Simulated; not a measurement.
# CHGeLiO: results and run times by method

CHGeLiO has 5 atoms, and is taken here as neutral and with spin multiplicity 1. A run at the CCSD(T)/def2-TZVPP level (143 basis functions) took 1.9 min, on 1 thread of an AMD EPYC (Zen 3). Every run below took under five minutes.

Neighbour distances include: Ge–C 1.93 Å, Li–Ge 2.45 Å, C–O 1.16 Å, Ge–H 1.66 Å. Single points, computed with an electronic-structure code. Each run used 1 thread of an AMD EPYC (Zen 3).

| Method | Basis | Energy (hartree) | Correlation energy (hartree) | HOMO–LUMO gap (eV) | Dipole (D) | Wall time | Notes |
| --- | --- | --- | --- | --- | --- | --- | --- |
| PBE0 | def2-TZVPD (157 functions) | −2198.07384 | – | 3.45 | 5.81 | 16 s | also forces |
| CCSD(T) | def2-TZVPP (143 functions) | −2196.85195 | −0.71109 | – | – | 1.9 min | 11 frozen orbitals |

No ratio is drawn from the two times, since the runs differ in settings.

The CCSD(T)/def2-TZVPP run was launched with `dft run input.yaml --threads 1 --pin off --max-ram 2610MiB --events-out events.jsonl --progress --plain --runs-dir runs`.

Each time is the wall time of a single run on a host shared with other jobs, which makes it rough. The times of the program are those of a development build of December 2026. Unless noted, its times include a search for a lower state from other starts. Results belong to these settings; their convergence is not shown here.
